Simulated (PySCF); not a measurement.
# What B97-2 and PBE0 cost for C5H8SSi

C5H8SSi (SMILES [SiH3]Cc1ccsc1) has 15 atoms, and is taken here as neutral and with spin multiplicity 1. An NMR calculation at the PBE0/pcSseg-1 level (173 basis functions) needed 40 s in PySCF, on 1 thread of an Arm Neoverse N1.

Neighbour distances include: C–S 1.72 Å, Si–C 1.91 Å, C–C 1.35 to 1.49 Å, Si–H 1.46 Å. NMR calculations with field gradients, run with PySCF 2.14.0 (with in-house routines). Settings: density fitting. Hardware for each run: 1 thread of an Arm Neoverse N1.
- B97-2 (Sadlej pVTZ, 256 functions): 76 s; mean C shielding 89.1 ppm, mean H shielding 27.22 ppm, HOMO–LUMO gap 5.90 eV
- PBE0 (pcSseg-1, 173 functions): 40 s; mean C shielding 76.3 ppm, mean H shielding 27.02 ppm, HOMO–LUMO gap 6.29 eV

No cost ratio is given, since the runs differ in settings.

Each time is the wall time of a single run on a shared host, where other jobs can slow it. Results belong to these settings; their convergence is not shown here.
